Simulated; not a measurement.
# B26As27H: results and run times by method

The system is a supercell of composition B26As27H with a charge of −1 per cell. A run at the HSE06 level (54 atoms, 1×1×1 shifted k mesh) needed 59 s, on one NVIDIA H100 GPU and 2 threads of an AMD EPYC 7R13 (Zen 3), building on an earlier run. Every run below took under five minutes.

Cell: 54 atoms, edges of 10.202 Å, angles of 60°, 13.90 Å³ per atom. Single points with forces, computed with an electronic-structure code. Settings: spin-polarised; total moment held. Hardware for each run: one NVIDIA H100 GPU and 2 threads of an AMD EPYC 7R13 (Zen 3).

| Method | Basis | k mesh | Gap (eV) | Largest force (eV/Å) | Net moment (μB) | Wall time | Notes |
| --- | --- | --- | --- | --- | --- | --- | --- |
| r²SCAN | PAW (an earlier set), 500 eV | 2×2×2 shifted | none | 0.332 | 1.00 | 16 s |  |
| HSE06 | PAW (an earlier set), 420 eV | 1×1×1 shifted | – | 0.716 | – | 59 s | started from an earlier run; also populations, field gradients and analysis of states |

No cost ratio is given, since the runs differ in settings. At one k point in this cell, the results of HSE06 may be off.

Each time is the wall time of a single run on a shared host, where other jobs can slow it. Other jobs may have used the GPU too. The program was a development build of December 2026, and later builds may differ in speed. With spin, its times can include a search for a lower state. The 1×1×1 mesh is coarse, and a denser one would cost more. The results hold for the settings shown, and need not be converged.
